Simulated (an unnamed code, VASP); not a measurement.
ScAlTe3: results and run times by method

The system is a crystal of composition ScAlTe3. A relaxation of cell and atoms at the r²SCAN+rVV10 level (10 atoms, 6×6×6 k mesh) finished in 4.2 min in the unnamed code, on 4 threads of an Arm Neoverse V1.

Starting cell: 10 atoms, space group P6_3/mmc, edges of 7.752, 7.752 and 5.030 Å, angles of 90°, 90° and 120°, 26.18 Å³ per atom. Relaxation of cell and atoms, run with the unnamed code. Settings: plane waves to 500 eV with PAW; a 6×6×6 k mesh; no spin polarisation. r²SCAN+rVV10 took 4.2 min on 4 threads of an Arm Neoverse V1. Result: relaxed volume 28.47 Å³/atom, no gap.

The cell is the same as at the start above. Single point with forces and stress, run with VASP 6.6.1. Settings: plane waves to 500 eV with PAW (Al, Sc_sv, Te); a 6×6×6 k mesh; no spin polarisation; PBEsol. Result: no gap, pressure 0.1 GPa.

The r²SCAN+rVV10 run was launched with:
    dft run input.yaml --threads 4 --pin off --max-ram 4608MiB --backend cpu --events-out ev --progress --plain --runs-dir out

Each time is the wall time of a single run on a shared host, where other jobs can slow it. The unnamed code was a development build of December 2026, and later builds may differ in speed. Results belong to these settings; their convergence is not shown here.
